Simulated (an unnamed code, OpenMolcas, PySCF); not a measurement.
# How long does CCSDT(Q) take for CH4Si?

CH4Si has 6 atoms, and is taken here as neutral and with spin multiplicity 3, which need not be its ground state. A run at the CCSDT(Q)/cc-pVDZ level (52 basis functions) finished in 62 s in the unnamed code, on 1 thread of an Arm Neoverse V1. Every run below took under five minutes.

Neighbour distances: Si–C 1.70 Å, Si–H 1.48 Å, C–H 1.08 Å. Single points, computed with the unnamed code. Hardware for each run: 1 thread of an Arm Neoverse V1.

| Method | Basis | Energy (hartree) | Correlation energy (hartree) | Dipole (D) | Wall time | Notes |
| --- | --- | --- | --- | --- | --- | --- |
| LDA | cc-pVDZ (52 functions) | −328.25220 | – | – | 0.60 s | unrestricted |
| PBE | cc-pVDZ (52 functions) | −329.61847 | – | – | 1.3 s | unrestricted |
| r²SCAN | cc-pVDZ (52 functions) | −329.78644 | – | 1.44 | 3.4 s | unrestricted; also forces |
| HF | cc-pVDZ (52 functions) | −328.99202 | – | – | 0.39 s | unrestricted |
| B3LYP | cc-pVDZ (52 functions) | −329.85552 | – | – | 1.6 s | unrestricted |
| PBE0 | cc-pVDZ (52 functions) | −329.66190 | – | 1.42 | 1.9 s | unrestricted; also forces |
| ωB97M-V | cc-pVDZ (52 functions) | −329.77198 | – | 1.39 | 8.0 s | unrestricted; also forces |
| B2PLYP | cc-pVDZ (52 functions) | −329.65183 | – | – | 2.0 s | 6 frozen orbitals; unrestricted |
| MP2 | cc-pVDZ (52 functions) | −329.19524 | −0.21101 | – | 0.51 s | 6 frozen orbitals; restricted open-shell |
| RPA@PBE | cc-pVDZ (52 functions) | −329.37366 | −0.39593 | – | 1.5 s | 6 frozen orbitals; unrestricted |
| FIC-NEVPT4(SD)(4,8) | 6-31G (30 functions) | −329.06009 | – | – | 3.9 s | frozen core; restricted open-shell |
| CCSD(T) | cc-pVDZ (52 functions) | −329.23986 | −0.24784 | – | 5.5 s | 6 frozen orbitals; unrestricted; also forces |
| CCSDT(Q) | cc-pVDZ (52 functions) | −329.24108 | −0.24906 | – | 62 s | 6 frozen orbitals; unrestricted |

No ratio to PBE/cc-pVDZ is drawn for the higher levels, because of different settings or searches for a lower state. CCSDT(Q)/cc-pVDZ lies 1.22 millihartree below CCSD(T)/cc-pVDZ.

Another geometry was used too. Neighbour distances: Si–C 1.75 Å, Si–H 1.46 Å, C–H 1.08 Å. Single points, computed with PySCF 2.14.0. Settings: STO-3G (18 functions); unrestricted.

| Method | Energy (hartree) | Correlation energy (hartree) | Dipole (D) | Hardware | Notes |
| --- | --- | --- | --- | --- | --- |
| PBE | −325.74285 | – | 0.37 | 1 thread, Arm Neoverse V2 |  |
| r²SCAN | −325.92950 | – | 0.38 | 1 thread, Arm Neoverse V2 |  |
| PBE0 | −325.80701 | – | 0.36 | 1 thread, Arm Neoverse V2 |  |
| B2PLYP | −325.75251 | – | – | 1 thread, Arm Neoverse V1 | 6 frozen orbitals |
| MP2 | −325.23490 | −0.06351 | – | 1 thread, Arm Neoverse V2 | 6 frozen orbitals |
| CISD | −325.26365 | −0.09226 | – | 1 thread, Arm Neoverse V2 | 6 frozen orbitals |
| CCSD(T) | −325.26895 | −0.09756 | – | 1 thread, Arm Neoverse V2 | 6 frozen orbitals |
| CCSDT | −325.26925 | −0.09786 | – | 1 thread, Arm Neoverse V2 | 6 frozen orbitals |

CCSDT lies 0.30 millihartree below CCSD(T).

The geometry is the same as just above. Single points, computed with OpenMolcas 26.06. Settings: STO-3G (18 functions). Hardware for each run: 1 thread of an Arm Neoverse V1.

| Method | Energy (hartree) | Dipole (D) | Notes |
| --- | --- | --- | --- |
| PBE | −325.74285 | 0.37 | unrestricted |
| r²SCAN | −325.92952 | 0.38 | unrestricted |
| HF | −325.17139 | 0.33 | unrestricted |
| PBE0 | −325.80701 | 0.36 | unrestricted |
| CCSD(T) | −325.26896 | – | 6 frozen orbitals; restricted open-shell |

The CCSDT(Q)/cc-pVDZ run was launched with `dft run in.yaml --threads 1 --pin off --events-out ev --progress --plain --max-ram 2393MiB`.

Times are wall-clock times, each measured once on a host shared with other jobs, which makes it rough. The times of the unnamed code are those of a development build of December 2026. Unless noted, its times include a search for a lower state from other starts. Results belong to these settings; their convergence is not shown here.
